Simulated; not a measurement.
# The cost of calculations on AlSiPH2

AlSiPH2 (SMILES [AlH2][Si]#P) has 5 atoms, and is taken here as neutral and with spin multiplicity 1. A run at the r²SCAN-D4/def2-SVP level (64 basis functions) needed 2.9 s, on 1 thread of an AMD EPYC (Zen 3). Every run below took under ten seconds.

Neighbour distances: Si–P 2.03 Å, Al–Si 2.38 Å, Al–H 1.58 Å. Single points, run with an electronic-structure code. Each one ran with 1 thread of an AMD EPYC (Zen 3).

| Method | Basis | Energy (hartree) | HOMO–LUMO gap (eV) | Wall time | Notes |
| --- | --- | --- | --- | --- | --- |
| r²SCAN-D4 | def2-SVP (64 functions) | −874.05338 | 2.17 | 2.9 s | no search from other starts |
| HF | STO-3G (29 functions) | −862.53494 | – | 0.44 s |  |

No cost ratio is given, since the runs differ in settings.

The r²SCAN-D4/def2-SVP run was launched with `dft run input.yaml --threads 1 --pin off --max-ram 2610MiB --events-out events.jsonl --progress --plain --runs-dir runs`.

Each time is the wall time of a single run on a host shared with other jobs, which makes it rough. The times of the program are those of a development build of December 2026. Unless noted, its times include a search for a lower state from other starts. The results hold for the settings shown, and need not be converged.
